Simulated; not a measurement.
How long does CCSD(T) take for C4H12GeO3?

C4H12GeO3 has 20 atoms, and is taken here as neutral and with spin multiplicity 1. A run at the CCSD(T)/def2-TZVPP level took 36 s, on one NVIDIA H100 GPU and 4 threads of an AMD EPYC 7R13 (Zen 3). Every run below took under a minute.

Neighbour distances include: Ge–O 1.78 Å, Ge–C 1.95 Å, C–C 1.53 Å, O–H 0.96 Å. Single points, computed with an electronic-structure code. Settings: def2-TZVPP. Each one ran with one NVIDIA H100 GPU and 4 threads of an AMD EPYC 7R13 (Zen 3).

Method     Energy (hartree)  Dipole (D)  Wall time  Notes
PBE-D4     −2461.83084       0.27        4.3 s      also forces
r²SCAN-D4  −2462.38540       0.27        5.0 s      also forces
B3LYP-D4   −2462.67530       0.25        4.6 s      also forces
PBE0-D4    −2461.91174       0.26        4.3 s      also forces
ωB97M-V    −2462.32506       0.29        6.5 s      also forces
PBE-QIDH   −2461.53000       –           6.1 s
MP2        −2460.37286       –           3.0 s
CCSD(T)    −2460.48124       –           36 s

No ratio to PBE-D4 is drawn for the higher levels, because of different settings or a GPU on a shared host.

Times are wall-clock times, each measured once on a shared host, where other jobs can slow it. Other jobs may have used the GPU too. The program was a development build of December 2026, and later builds may differ in speed. Unless noted, its times include a search for a lower state from other starts. Results belong to these settings; their convergence is not shown here.
